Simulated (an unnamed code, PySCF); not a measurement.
The cost of calculations on C2H8BNSi2

C2H8BNSi2 (SMILES BN([SiH3])[SiH2]C#C) has 14 atoms, and is taken here as neutral and with spin multiplicity 1. A run at the CCSD(T)/def2-SVP level (132 basis functions) took 11 s in the unnamed code, on 4 threads of an Arm Neoverse V1.

Neighbour distances include: Si–N 1.76 to 1.78 Å, Si–C 1.84 Å, C–C 1.22 Å, B–N 1.41 Å. Single points, run with the unnamed code. Each run used 4 threads of an Arm Neoverse V1.

Method   Basis                       Energy (hartree)  Correlation energy (hartree)  Wall time  Notes
MP2      def2-TZVPP (320 functions)  −738.35614        −0.85729                      6.3 s      14 frozen orbitals
CCSD(T)  def2-SVP (132 functions)    −737.90050        −0.79153                      11 s       14 frozen orbitals

No cost ratio is given, since the runs differ in settings.

Another geometry was used too. Neighbour distances include: Si–N 1.76 Å, Si–C 1.85 Å, B–N 1.40 Å, C–C 1.20 Å. NMR calculation with field gradients, computed with PySCF 2.14.0 (with in-house routines). Settings: pcSseg-1 (156 functions); density fitting; PBE0. Result: mean C shielding 90.1 ppm, mean H shielding 26.91 ppm, HOMO–LUMO gap 7.87 eV.

Another geometry was used too. Neighbour distances include: Si–N 1.76 Å, Si–C 1.85 Å, C–C 1.20 Å, B–N 1.40 Å. Single point, computed with the unnamed code. Settings: def2-SVP (132 functions); no search from other starts. r²SCAN-D4 took 6.0 s on 2 threads of an AMD EPYC (Zen 3). Result: energy −739.14678 hartree, HOMO–LUMO gap 6.25 eV.

The CCSD(T)/def2-SVP run was launched with:
    dft run input.yaml --threads 4 --pin off --max-ram 7830MiB --events-out events.jsonl --progress --plain --runs-dir runs

Times are wall-clock times, each measured once on a host shared with other jobs, which makes it rough. The unnamed code was a development build of December 2026, and later builds may differ in speed. Unless noted, its times include a search for a lower state from other starts. Results belong to these settings; their convergence is not shown here.
